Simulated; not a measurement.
# What PBE and CCSD(T) cost for C6H4OZr

C6H4OZr has 12 atoms, and is taken here with a charge of +1 and with spin multiplicity 2. A run at the CCSD(T)/def2-TZVPP level (329 basis functions) took 2.5 min, on one NVIDIA H100 GPU and 2 threads of an AMD EPYC 7R13 (Zen 3). Every run below took under five minutes.

Neighbour distances include: Zr–O 1.88 Å, Zr–C 2.18 Å, C–C 1.22 Å, O–H 0.95 Å. Single points, run with an electronic-structure code. Settings: unrestricted; core potential. Hardware for each run: one NVIDIA H100 GPU and 2 threads of an AMD EPYC 7R13 (Zen 3).

| Method | Basis | Energy (hartree) | Correlation energy (hartree) | Wall time | Notes |
| --- | --- | --- | --- | --- | --- |
| PBE-D4 | def2-TZVPP (329 functions) | −352.64792 | – | 27 s |  |
| r²SCAN-D4 | def2-TZVPP (329 functions) | −352.85246 | – | 27 s |  |
| B3LYP-D4 | def2-TZVPP (329 functions) | −353.04006 | – | 25 s |  |
| PBE0-D4 | def2-TZVPP (329 functions) | −352.60858 | – | 23 s |  |
| ωB97M-V | def2-TZVPP (329 functions) | −352.78423 | – | 32 s |  |
| B2PLYP | def2-TZVPP (329 functions) | −352.66421 | – | 22 s | 7 frozen orbitals |
| MP2 | def2-QZVPP (600 functions) | −352.20100 | −1.53225 | 56 s | 7 frozen orbitals |
| CCSD(T) | def2-TZVPP (329 functions) | −352.16927 | −1.51652 | 2.5 min | 7 frozen orbitals |

No ratio to PBE-D4/def2-TZVPP is drawn for the higher levels, because of different settings or searches for a lower state. A busy host probably lengthened several of these runs.

The CCSD(T)/def2-TZVPP run was launched with `dft run in.yaml --threads 2 --pin off --events-out ev --progress --plain --max-ram 32768MiB --backend cuda --devices 0, --max-vram 18GiB`.

Times are wall-clock times, each measured once on a host shared with other jobs, which makes it rough. Other jobs may have used the GPU too. The times of the program are those of a development build of December 2026. Unless noted, its times include a search for a lower state from other starts. The results hold for the settings shown, and need not be converged.
